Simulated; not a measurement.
# The cost of calculations on C2H6O

C2H6O has 9 atoms, and is taken here as neutral and with spin multiplicity 1. A run at the CCSD(T)/def2-TZVPP level (177 basis functions) finished in 31 s, on 2 threads of an Arm Neoverse V1. Every run below took under a minute.

Neighbour distances include: C–O 1.35 Å, C–C 1.33 Å, O–H 0.96 Å, C–H 1.08 to 1.09 Å. No bond of normal length joins C2H4O and H2, which come within 2.65 Å. Single points, run with an electronic-structure code. Settings: def2-TZVPP (177 functions). Each run used 2 threads of an Arm Neoverse V1.
- PBE-D4: 1.3 s; energy −154.86250 hartree
- r²SCAN-D4: 2.3 s; energy −154.96335 hartree
- B3LYP-D4: 1.6 s; energy −155.07033 hartree
- PBE0-D4: 1.7 s; energy −154.87149 hartree, HOMO–LUMO gap 7.62 eV
- ωB97M-V: 5.5 s; energy −154.97546 hartree
- CCSD(T) (3 frozen orbitals): 31 s; energy −154.74819 hartree, correlation energy −0.65256 hartree

At the same numerical settings on the same kind of machine, r²SCAN-D4 took about 1.8 times as long as PBE-D4, ωB97M-V about 4.2 times and CCSD(T) about 23 times.

The CCSD(T) run was launched with `dft run in.yaml --threads 2 --pin off --events-out ev --progress --plain --max-ram 4352MiB`.

Each time is the wall time of a single run on a shared host, where other jobs can slow it. The times of the program are those of a development build of December 2026. Unless noted, its times include a search for a lower state from other starts. The results hold for the settings shown, and need not be converged.
